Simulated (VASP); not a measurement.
AcPb2: results and run times by method

The system is a crystal of composition AcPb2. A run at the HSE06 level (3 atoms, 6×6×6 k mesh) needed 1.7 h in VASP, with 4 MPI ranks on an Intel Xeon Platinum 8488C (Sapphire Rapids).

Cell: 3 atoms, space group P6/mmm, edges of 5.307, 5.307 and 4.453 Å, angles of 90°, 90° and 120°, 36.21 Å³ per atom. Single points with forces and stress, run with VASP 6.6.1. Settings: no spin polarisation.

Method  Basis                   k mesh  Gap (eV)  Pressure (GPa)  Wall time  Hardware
PBE     PAW (Ac, Pb_d), 500 eV  8×8×8   none      −0.1            83 s       1 MPI rank, AMD EPYC (Zen 5)
r²SCAN  PAW (Ac, Pb_d), 800 eV  8×8×8   none      −0.8            13 min     1 MPI rank, AMD EPYC (Zen 5)
HSE06   PAW (Ac, Pb_d), 400 eV  6×6×6   none      −0.8            1.7 h      4 MPI ranks, Intel Xeon Platinum 8488C (Sapphire Rapids)

No ratio to PBE is drawn for r²SCAN or HSE06, since the runs differ in hardware or settings. The times of r²SCAN and HSE06 include a first step with PBE, which took 2.1 min and 11 s.

Each step of the HSE06 run was launched with:
    mpirun -np 4 vasp_std > vasp.out

Times are wall-clock times, each measured once on a shared host, where other jobs can slow it. The results hold for the settings shown, and need not be converged.
